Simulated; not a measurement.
# The cost of calculations on Zr3Al5

The system is a crystal of composition Zr3Al5. A relaxation of cell and atoms at the r²SCAN level (8 atoms, 10×8×4 k mesh) finished in 49 s, on 2 threads of an Intel Xeon 6975P-C (Granite Rapids).

Starting cell: 8 atoms, space group Pmmm, edges of 4.075, 4.193 and 8.570 Å, angles of 90°, 18.30 Å³ per atom. Relaxation of cell and atoms, computed with an electronic-structure code. Settings: plane waves to 500 eV with PAW; a 10×8×4 k mesh; no spin polarisation. r²SCAN took 49 s on 2 threads of an Intel Xeon 6975P-C (Granite Rapids). Result: relaxed volume 18.34 Å³/atom, no gap.

Starting cell: 8 atoms, space group Pmmm, edges of 3.994, 4.114 and 8.277 Å, angles of 90°, 17.00 Å³ per atom. Relaxation of cell and atoms, computed with an electronic-structure code. Settings: plane waves to 420 eV with PAW; a 10×10×4 k mesh; no spin polarisation. PBEsol took 99 s on 2 threads of an Arm Neoverse V1. Result: relaxed volume 17.99 Å³/atom, no gap.

The r²SCAN run was launched with `dft run input.yaml --threads 2 --pin off --max-ram 5120MiB --backend cpu --events-out ev --progress --plain --runs-dir out`.

Times are wall-clock times, each measured once on a shared host, where other jobs can slow it. The times of the program are those of a development build of December 2026. The results hold for the settings shown, and need not be converged.
